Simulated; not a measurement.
# The cost of calculations on BSiH3O

BSiH3O has 6 atoms, and is taken here as neutral and with spin multiplicity 1. A run at the CCSD(T)/def2-TZVPP level (146 basis functions) needed 7.0 s, on 2 threads of an Arm Neoverse V1.

Neighbour distances: Si–O 2.14 Å, B–Si 1.87 Å, O–H 0.96 Å, B–H 1.19 Å. Single points, run with an electronic-structure code. Settings: def2-TZVPP (146 functions). Each one ran with 2 threads of an Arm Neoverse V1.

| Method | Energy (hartree) | Correlation energy (hartree) | HOMO–LUMO gap (eV) | Wall time | Notes |
| --- | --- | --- | --- | --- | --- |
| PBE-D4 | −391.00740 | – | – | 1.1 s |  |
| r²SCAN-D4 | −391.18810 | – | – | 2.6 s |  |
| B3LYP-D4 | −391.31058 | – | – | 1.4 s |  |
| PBE0-D4 | −391.03592 | – | 2.49 | 1.4 s |  |
| ωB97M-V | −391.21822 | – | – | 5.5 s |  |
| CCSD(T) | −390.63341 | −0.50119 | – | 7.0 s | 7 frozen orbitals |

At the same numerical settings on the same kind of machine, r²SCAN-D4 took about 2.2 times as long as PBE-D4, ωB97M-V about 4.8 times and CCSD(T) about 6.1 times.

The CCSD(T) run was launched with `dft run in.yaml --threads 2 --pin off --events-out ev --progress --plain --max-ram 4352MiB`.

Times are wall-clock times, each measured once on a host shared with other jobs, which makes it rough. The times of the program are those of a development build of December 2026. Unless noted, its times include a search for a lower state from other starts. Results belong to these settings; their convergence is not shown here.
